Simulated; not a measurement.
# How long does CCSD(T) take for C3H9GaO?

C3H9GaO (SMILES CC[CH2][GaH][OH]) has 14 atoms, and is taken here as neutral and with spin multiplicity 1. A run at the CCSD(T)/def2-SVP level (133 basis functions) finished in 12 s, on 2 threads of an Intel Xeon 6975P-C (Granite Rapids). Every run below took under a minute.

Neighbour distances include: Ga–O 1.80 Å, Ga–C 1.98 Å, C–C 1.53 Å, Ga–H 1.57 Å. Single points, run with an electronic-structure code. Each run used 2 threads of an Intel Xeon 6975P-C (Granite Rapids).
- MP2 (def2-TZVPP, 298 functions; 13 frozen orbitals): 6.9 s; energy −2118.06676 hartree, correlation energy −1.00923 hartree
- CCSD(T) (def2-SVP, 133 functions; 13 frozen orbitals): 12 s; energy −2117.49568 hartree, correlation energy −0.91192 hartree

No cost ratio is given, since the runs differ in settings.

Another geometry was used too. Neighbour distances include: Ga–O 1.70 Å, Ga–C 2.06 Å, C–C 1.53 Å, Ga–H 1.56 Å. Single point, computed with an electronic-structure code. Settings: def2-SVP (133 functions); no search from other starts. r²SCAN-D4 took 1.4 s on 2 threads of an Intel Xeon 6975P-C (Granite Rapids). Result: energy −2119.30733 hartree.

The CCSD(T)/def2-SVP run was launched with `dft run input.yaml --threads 2 --pin off --max-ram 4350MiB --events-out events.jsonl --progress --plain --runs-dir runs`.

Times are wall-clock times, each measured once on a host shared with other jobs, which makes it rough. The program was a development build of December 2026, and later builds may differ in speed. Unless noted, its times include a search for a lower state from other starts. Results belong to these settings; their convergence is not shown here.
